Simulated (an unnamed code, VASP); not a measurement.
# How long does r²SCAN take for Zr20?

The system is a slab of composition Zr20. A run at the r²SCAN+rVV10 level (20 atoms, 9×9×1 k mesh) needed 23 s in the unnamed code, on one NVIDIA H100 GPU and 2 threads of an AMD EPYC 7R13 (Zen 3).

Cell: 20 atoms, edges of 6.371, 6.371 and 30.132 Å, angles of 90°, 90° and 120°. Single point with forces, computed with the unnamed code. Settings: plane waves to 500 eV with PAW (an earlier set); a 9×9×1 k mesh; no spin polarisation. r²SCAN+rVV10 took 23 s on one NVIDIA H100 GPU and 2 threads of an AMD EPYC 7R13 (Zen 3). Result: no gap, largest force 0.649 eV/Å.

The forces show that the atoms are well away from equilibrium.

Another structure of this composition: 20 atoms, edges of 6.279, 6.279 and 30.079 Å, angles of 90°, 90° and 120°. Single point with forces and stress, run with VASP 6.6.1. Settings: plane waves to 400 eV with PAW (Zr_sv); a 9×9×1 k mesh; no spin polarisation; PBE-D4 with 1 MPI rank on an AMD EPYC (Zen 5). Result: no gap, largest force 0.604 eV/Å.

The forces show that the atoms are well away from equilibrium.

Times are wall-clock times, each measured once on a shared host, where other jobs can slow it. Other jobs may have used the GPU too. The times of the unnamed code are those of a development build of December 2026. The results hold for the settings shown, and need not be converged.
